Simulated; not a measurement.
# The cost of calculations on Se5

Se5 has 5 atoms, and is taken here with a charge of +1 and with spin multiplicity 2. A run at the RPA@PBE/def2-TZVP level (240 basis functions) needed 12 s, on 4 threads of an AMD EPYC 7B13 (Zen 3), building on an earlier run. Every run below took under a minute.

Neighbour distances: Se–Se 2.18 to 2.40 Å. Single points, computed with an electronic-structure code. Settings: def2-TZVP (240 functions); unrestricted; no search from other starts; started from an earlier run. Each one ran with 4 threads of an AMD EPYC 7B13 (Zen 3).

| Method | Energy (hartree) | Correlation energy (hartree) | Wall time | Notes |
| --- | --- | --- | --- | --- |
| PBE-D4 | −12005.78274 | – | 6.5 s | also forces |
| r²SCAN-D4 | −12007.49349 | – | 15 s |  |
| BHLYP-D4 | −12007.46680 | – | 22 s |  |
| PBE0-D4 | −12006.12601 | – | 16 s |  |
| r²SCANh-D4 | −12007.46780 | – | 22 s |  |
| MP2 | −12000.25842 | −1.27418 | 23 s | 45 frozen orbitals |
| RPA@PBE | −12000.81317 | −1.97951 | 12 s | 45 frozen orbitals |

No ratio to PBE-D4 is drawn for the higher levels, since the runs differ in settings. ⟨S²⟩ of the unrestricted determinant reaches 1.70, against 0.75 for a pure spin state.

The RPA@PBE run was launched with `dft run in.yaml --threads 4 --pin off --events-out ev --progress --plain --max-ram 4787MiB`.

Times are wall-clock times, each measured once on a shared host, where other jobs can slow it. The times of the program are those of a development build of December 2026. The results hold for the settings shown, and need not be converged.
